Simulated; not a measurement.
# What PBE and RPA@PBE cost for Ga5H8

Ga5H8 has 13 atoms, and is taken here with a charge of −1 and with spin multiplicity 1. A run at the RPA@PBE/def2-SVPD level (254 basis functions) finished in 25 s, on 4 threads of an Arm Neoverse V1, building on an earlier run.

Neighbour distances: Ga–Ga 2.38 to 2.78 Å, Ga–H 1.57 to 1.79 Å. Single points, computed with an electronic-structure code. Settings: no search from other starts. Each one ran with 4 threads of an Arm Neoverse V1.

| Method | Basis | Energy (hartree) | Correlation energy (hartree) | HOMO–LUMO gap (eV) | Wall time | Notes |
| --- | --- | --- | --- | --- | --- | --- |
| PBE-D4 | def2-TZVPD (342 functions) | −9627.70982 | – | 2.61 | 14 s | started from an earlier run; also forces |
| r²SCAN-D4 | def2-TZVPD (342 functions) | −9629.11903 | – | 2.88 | 23 s | started from an earlier run |
| HF | STO-3G (98 functions) | −9509.03714 | – | 9.51 | 1.8 s |  |
| PBE0-D4 | def2-TZVPD (342 functions) | −9627.90681 | – | 3.97 | 32 s | started from an earlier run |
| PBE0-DH | aug-cc-pVDZ (252 functions) | −9702.26045 | – | – | 65 s | 45 frozen orbitals; scalar-relativistic; also forces |
| MP2 | def2-SVPD (254 functions) | −9620.83465 | −1.18156 | – | 17 s | 45 frozen orbitals; started from an earlier run |
| RPA@PBE | def2-SVPD (254 functions) | −9621.29518 | −1.77343 | – | 25 s | 45 frozen orbitals; started from an earlier run |

No ratio to PBE-D4/def2-TZVPD is drawn for the higher levels, since the runs differ in settings.

The RPA@PBE/def2-SVPD run was launched with `dft run in.yaml --threads 4 --pin off --events-out ev --progress --plain --max-ram 4787MiB`.

Times are wall-clock times, each measured once on a shared host, where other jobs can slow it. The times of the program are those of a development build of December 2026. The results hold for the settings shown, and need not be converged.
